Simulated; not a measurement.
# Timings for Ca31F65: PBEsol and HSE06

The system is a supercell of composition Ca31F65 with a charge of −1 per cell. A run at the HSE06 level (96 atoms, 1×1×1 shifted k mesh) finished in 2.3 min, on one NVIDIA GB300 GPU and 8 threads of an Arm Neoverse V2. Every run below took under five minutes.

Cell: 96 atoms, edges of 10.843 Å, angles of 90°, 13.28 Å³ per atom. Single point with forces, populations and analysis of states, run with an electronic-structure code. Settings: plane waves to 420 eV with PAW; a 1×1×1 shifted k mesh; no spin polarisation; symmetry off. HSE06 took 2.3 min on one NVIDIA GB300 GPU and 8 threads of an Arm Neoverse V2. Result: gap 0.84 eV, largest force 0.229 eV/Å.

Starting cell: 96 atoms, edges of 10.843 Å, angles of 90°, 13.28 Å³ per atom. Its atoms' positions may differ from those above. Relaxation of the atoms, run with an electronic-structure code. Further output: populations. Settings: plane waves to 420 eV with PAW; a 1×1×1 shifted k mesh; no spin polarisation; symmetry off. PBEsol took 15 s on one NVIDIA GB300 GPU and 8 threads of an Arm Neoverse V2. Result: no gap.

The HSE06 run was launched with `dft run in.yaml --threads 8 --pin off --max-ram 118750MiB --runs-dir r --events-out ev --progress --plain --backend cuda --devices 0,`.

Each time is the wall time of a single run on a host shared with other jobs, which makes it rough. Other jobs may have used the GPU too. The times of the program are those of a development build of December 2026. Gaps lie between the cell's highest filled and lowest empty level on the k mesh. The 1×1×1 mesh is coarse, and a denser one would cost more. Some runs may not have reached the lowest state. The results hold for the settings shown, and need not be converged.
